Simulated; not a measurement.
What HF and r²SCAN cost for Ga2H3OF

Ga2H3OF (SMILES [OH][GaH2-][Ga+][F]) has 7 atoms, and is taken here as neutral and with spin multiplicity 1. A run at the r²SCAN-D4/def2-SVP level (107 basis functions) took 0.90 s, on 2 threads of an Intel Xeon 6975P-C (Granite Rapids). Every run below took under ten seconds.

Neighbour distances include: Ga–Ga 2.81 Å, Ga–F 1.80 Å, Ga–O 1.75 Å, Ga–H 1.55 Å. Single points, computed with an electronic-structure code. Hardware for each run: 2 threads of an Intel Xeon 6975P-C (Granite Rapids).

Method     Basis                     Energy (hartree)  HOMO–LUMO gap (eV)  Wall time  Notes
r²SCAN-D4  def2-SVP (107 functions)  −4025.91213       4.46                0.90 s     no search from other starts
HF         STO-3G (49 functions)     −3975.34350       –                   0.50 s

No cost ratio is given, since the runs differ in settings.

The r²SCAN-D4/def2-SVP run was launched with:
    dft run input.yaml --threads 2 --pin off --max-ram 4350MiB --events-out events.jsonl --progress --plain --runs-dir runs

Times are wall-clock times, each measured once on a shared host, where other jobs can slow it. The times of the program are those of a development build of December 2026. Unless noted, its times include a search for a lower state from other starts. Results belong to these settings; their convergence is not shown here.
